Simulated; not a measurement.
# How long does CCSD(T) take for CH5FN2SSi?

CH5FN2SSi (SMILES N=C(F)S[SiH2]N) has 11 atoms, and is taken here as neutral and with spin multiplicity 1. A run at the CCSD(T)/def2-TZVPP level (278 basis functions) needed 6.7 min, on 4 threads of an AMD EPYC 7R43 (Zen 3).

Neighbour distances include: Si–S 2.18 Å, C–S 1.75 Å, Si–N 1.70 Å, C–F 1.36 Å. Single points, computed with an electronic-structure code. Each run used 4 threads of an AMD EPYC 7R43 (Zen 3).

| Method | Basis | Energy (hartree) | Correlation energy (hartree) | HOMO–LUMO gap (eV) | Dipole (D) | Wall time | Notes |
| --- | --- | --- | --- | --- | --- | --- | --- |
| LDA | def2-TZVPP (278 functions) | −933.90552 | – | 5.04 | – | 3.0 s |  |
| BLYP-D4 | def2-TZVPP (278 functions) | −938.28198 | – | 5.12 | – | 4.3 s |  |
| B97M-V | def2-TZVPP (278 functions) | −938.09104 | – | 5.72 | – | 12 s |  |
| r²SCAN-D4 | def2-TZVPP (278 functions) | −938.14799 | – | 5.63 | 2.50 | 7.0 s | also forces |
| HSE06-D4 | def2-TZVPP (278 functions) | −937.77328 | – | 6.48 | – | 5.5 s |  |
| PBE0-D4 | def2-TZVPP (278 functions) | −937.79923 | – | 7.25 | – | 5.5 s |  |
| r²SCAN0-D4 | def2-TZVPP (278 functions) | −938.10276 | – | 7.66 | – | 8.5 s |  |
| PBE-QIDH | def2-TZVPP (278 functions) | −937.58445 | – | – | – | 9.5 s | 14 frozen orbitals |
| MP2 | def2-QZVPP (518 functions) | −936.98628 | −1.20313 | – | – | 46 s | 14 frozen orbitals |
| RPA@PBE | def2-TZVPP (278 functions) | −937.45615 | −1.78480 | – | – | 11 s | 14 frozen orbitals |
| CCSD(T) | def2-TZVPP (278 functions) | −936.95383 | −1.20221 | – | – | 6.7 min | 14 frozen orbitals |

With matching settings and hardware, PBE-QIDH/def2-TZVPP took about 3.2 times as long as LDA/def2-TZVPP, RPA@PBE/def2-TZVPP about 3.7 times and CCSD(T)/def2-TZVPP about 130 times. No ratio to LDA/def2-TZVPP is drawn for r²SCAN-D4/def2-TZVPP or MP2/def2-QZVPP, since the runs differ in settings.

The CCSD(T)/def2-TZVPP run was launched with `dft run in.yaml --threads 4 --pin off --events-out ev --progress --plain --max-ram 10444MiB`.

Each time is the wall time of a single run on a host shared with other jobs, which makes it rough. The times of the program are those of a development build of December 2026. Unless noted, its times include a search for a lower state from other starts. Results belong to these settings; their convergence is not shown here.
